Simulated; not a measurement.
# Timings for Sr8MgTi7O24: PBEsol and HSE06

The system is a supercell of composition Sr8MgTi7O24 with a charge of −2 per cell. A run at the HSE06 level (40 atoms, 1×1×1 shifted k mesh) needed 76 s, on 7 threads of an Arm Neoverse V2. Every run below took under five minutes.

Cell: 40 atoms, edges of 7.783 Å, angles of 90°, 11.79 Å³ per atom. Single point with forces, populations and analysis of states, computed with an electronic-structure code. Settings: plane waves to 420 eV with PAW; a 1×1×1 shifted k mesh; no spin polarisation; symmetry off. HSE06 took 76 s on 7 threads of an Arm Neoverse V2. Result: gap 4.38 eV, largest force 0.291 eV/Å.

Starting cell: 40 atoms, edges of 7.783 Å, angles of 90°, 11.79 Å³ per atom. Its atoms' positions may differ from those above. Relaxation of the atoms, computed with an electronic-structure code. Further output: populations. Settings: plane waves to 420 eV with PAW; a 1×1×1 shifted k mesh; no spin polarisation; symmetry off. PBEsol took 43 s on 7 threads of an Arm Neoverse V2. Result: gap 2.80 eV.

The HSE06 run was launched with `dft run in.yaml --threads 7 --pin off --max-ram 13300MiB --runs-dir r --events-out ev --progress --plain`.

Times are wall-clock times, each measured once on a host shared with other jobs, which makes it rough. The program was a development build of December 2026, and later builds may differ in speed. Gaps lie between the cell's highest filled and lowest empty level on the k mesh. The 1×1×1 mesh is coarse, and a denser one would cost more. Results belong to these settings; their convergence is not shown here.
